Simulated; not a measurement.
# The cost of calculations on SiN2Cl

SiN2Cl (SMILES [N-]=N[Si]Cl) has 4 atoms, and is taken here with a charge of −1 and with spin multiplicity 3, which need not be its ground state. A run at the CCSD(T)/def2-SVPD level (91 basis functions) took 22 s, on 1 thread of an Arm Neoverse V1. Every run below took under a minute.

Neighbour distances: Si–Cl 2.42 Å, Si–N 1.75 Å, N–N 1.19 Å. Single points, computed with an electronic-structure code. Settings: unrestricted. Each one ran with 1 thread of an Arm Neoverse V1.

| Method | Basis | Energy (hartree) | Correlation energy (hartree) | Wall time | Notes |
| --- | --- | --- | --- | --- | --- |
| MP2 | def2-TZVPPD (173 functions) | −858.06644 | −0.63952 | 15 s | 12 frozen orbitals |
| CCSD(T) | def2-SVPD (91 functions) | −857.64324 | −0.59266 | 22 s | 12 frozen orbitals |

No ratio is drawn from the two times, since the runs differ in settings. ⟨S²⟩ of the unrestricted determinant reaches 2.22, against 2.00 for a pure spin state.

Another geometry was used too. Neighbour distances: Si–Cl 2.58 Å, Si–N 1.67 Å, N–N 1.20 Å. Single point, computed with an electronic-structure code. Settings: def2-SVPD (91 functions); unrestricted; no search from other starts. r²SCAN-D4 took 3.9 s on 1 thread of an Arm Neoverse V1. Result: energy −858.80806 hartree.

The CCSD(T)/def2-SVPD run was launched with `dft run input.yaml --threads 1 --pin off --max-ram 2610MiB --events-out events.jsonl --progress --plain --runs-dir runs`.

Times are wall-clock times, each measured once on a host shared with other jobs, which makes it rough. The times of the program are those of a development build of December 2026. Unless noted, its times include a search for a lower state from other starts. Results belong to these settings; their convergence is not shown here.
